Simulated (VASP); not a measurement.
# What PBE and HSE06 cost for Zn2C

The system is a crystal of composition Zn2C. A run at the HSE06 level (6 atoms, 4×2×2 k mesh) needed 29 min in VASP, with 1 MPI rank on an Intel Xeon.

Cell: 6 atoms, space group Pnnm, edges of 3.066, 4.706 and 4.626 Å, angles of 90°, 11.12 Å³ per atom. Single points with forces, stress and fields on a grid, computed with VASP 6.6.1. Settings: no spin polarisation.

| Method | Basis | k mesh | Gap (eV) | Pressure (GPa) | Largest force (eV/Å) | Wall time | Hardware |
| --- | --- | --- | --- | --- | --- | --- | --- |
| PBE | PAW (C, Zn), 600 eV | 6×4×4 | none | 20.5 | 0.604 | 85 s | 1 MPI rank, AMD EPYC (Zen 5) |
| HSE06 | PAW (C, Zn), 520 eV | 4×2×2 | none | 17.7 | 0.663 | 29 min | 1 MPI rank, Intel Xeon |

No cost ratio is given, since the runs differ in hardware and settings. The forces show that the atoms are well away from equilibrium. The time of HSE06 includes a first step with PBE, which took 17 s.

Each step of the HSE06 run was launched with `mpirun -np 1 vasp_std > vasp.out`.

Times are wall-clock times, each measured once on a shared host, where other jobs can slow it. The 4×2×2 mesh is coarse, and a denser one would cost more. Results belong to these settings; their convergence is not shown here.
